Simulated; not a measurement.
# Timings for Na11AgCl12: PBEsol and HSE06

The system is an interface cell of composition Na11AgCl12. A run at the HSE06 level (24 atoms, 4×4×1 k mesh) finished in 14 s, on one NVIDIA GB300 GPU and 8 threads of an Arm Neoverse V2. Every run below took under a minute.

Cell: 24 atoms, edges of 3.852, 3.852 and 33.903 Å, angles of 90°. Single point with forces, populations and analysis of states, computed with an electronic-structure code. Settings: plane waves to 420 eV with PAW; a 4×4×1 k mesh; no spin polarisation. HSE06 took 14 s on one NVIDIA GB300 GPU and 8 threads of an Arm Neoverse V2. Result: gap 3.63 eV, largest force 0.134 eV/Å.

Another structure of this composition, at the start: 24 atoms, edges of 3.960, 3.960 and 33.467 Å, angles of 90°. Relaxation of the atoms and part of the cell, run with an electronic-structure code. Further output: populations. Settings: plane waves to 420 eV with PAW; a 6×6×1 k mesh; no spin polarisation. PBEsol took 9.3 s on one NVIDIA H100 GPU and 4 threads of an AMD EPYC 7R13 (Zen 3). Result: gap 2.20 eV.

The HSE06 run was launched with `dft run in.yaml --threads 8 --pin off --max-ram 118750MiB --runs-dir r --events-out ev --progress --plain --backend cuda --devices 0,`.

Times are wall-clock times, each measured once on a host shared with other jobs, which makes it rough. Other jobs may have used the GPU too. The times of the program are those of a development build of December 2026. Gaps lie between the cell's highest filled and lowest empty level on the k mesh. Results belong to these settings; their convergence is not shown here.
